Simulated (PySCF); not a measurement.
C4H7NOS at 2 levels of theory: results, times and hardware

C4H7NOS (SMILES CS(=O)CCC#N) has 14 atoms, and is taken here as neutral and with spin multiplicity 1. A TDDFT calculation at the PBE0/def2-SVPD level (206 basis functions) finished in 28 s in PySCF, on 1 thread of an Arm Neoverse V2. Every run below took under a minute.

Neighbour distances include: S–O 1.46 Å, C–S 1.85 to 1.87 Å, C–N 1.14 Å, C–C 1.44 to 1.52 Å. TDDFT calculations with polarisability, run with PySCF 2.14.0 (with in-house routines). Settings: density fitting. Each one ran with 1 thread of an Arm Neoverse V2.

Method  Basis                      Lowest singlet excitation (eV)  HOMO–LUMO gap (eV)  Wall time  Notes
OLYP    pcSseg-1 (161 functions)   5.51                            5.20                23 s       1 singlet and 5 triplets
PBE0    def2-SVPD (206 functions)  5.95                            7.35                28 s       6 singlets and 2 triplets

No cost ratio is given, since the runs differ in settings.

Each time is the wall time of a single run on a shared host, where other jobs can slow it. The results hold for the settings shown, and need not be converged.
